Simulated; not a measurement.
# Timings for C13H10: LDA, CCSD(T) and more

C13H10 (SMILES c1ccc2c(c1)Cc1ccccc1-2) has 23 atoms, and is taken here as neutral and with spin multiplicity 1. A run at the CCSD(T)/def2-TZVPP level (543 basis functions) needed 2.2 min, on one NVIDIA H100 GPU and 4 threads of an AMD EPYC 7R13 (Zen 3). Every run below took under five minutes.

Neighbour distances: C–C 1.38 to 1.50 Å, C–H 1.08 to 1.10 Å. Single points, computed with an electronic-structure code. Each one ran with one NVIDIA H100 GPU and 4 threads of an AMD EPYC 7R13 (Zen 3).

| Method | Basis | Energy (hartree) | Correlation energy (hartree) | HOMO–LUMO gap (eV) | Dipole (D) | Wall time | Notes |
| --- | --- | --- | --- | --- | --- | --- | --- |
| LDA | def2-TZVPP (543 functions) | −496.99788 | – | 3.67 | – | 3.0 s |  |
| BLYP-D4 | def2-TZVPP (543 functions) | −501.44268 | – | 3.67 | – | 3.8 s |  |
| B97M-V | def2-TZVPP (543 functions) | −501.64363 | – | 3.98 | – | 4.5 s |  |
| r²SCAN-D4 | def2-TZVPP (543 functions) | −501.31901 | – | 3.95 | 0.59 | 3.6 s | also forces |
| HSE06-D4 | def2-TZVPP (543 functions) | −500.99598 | – | 4.60 | – | 3.7 s |  |
| PBE0-D4 | def2-TZVPP (543 functions) | −501.02595 | – | 5.34 | – | 2.9 s |  |
| r²SCAN0-D4 | def2-TZVPP (543 functions) | −501.26744 | – | 5.50 | – | 2.8 s |  |
| B2PLYP | def2-TZVPP (543 functions) | −501.15632 | – | – | – | 5.5 s | 13 frozen orbitals |
| MP2 | def2-QZVPP (1041 functions) | −500.48457 | −2.16197 | – | – | 16 s | 13 frozen orbitals |
| RPA@PBE | def2-TZVPP (543 functions) | −501.38319 | −3.18829 | – | – | 8.5 s | 13 frozen orbitals |
| CCSD(T) | def2-TZVPP (543 functions) | −500.48186 | −2.17926 | – | – | 2.2 min | 13 frozen orbitals |

No ratio to LDA/def2-TZVPP is drawn for the higher levels, because of different settings or a GPU on a shared host.

The CCSD(T)/def2-TZVPP run was launched with `dft run in.yaml --threads 4 --pin off --events-out ev --progress --plain --max-ram 66560MiB --backend cuda --devices 0, --max-vram 37GiB`.

Times are wall-clock times, each measured once on a host shared with other jobs, which makes it rough. Other jobs may have used the GPU too. The times of the program are those of a development build of December 2026. Unless noted, its times include a search for a lower state from other starts. The results hold for the settings shown, and need not be converged.
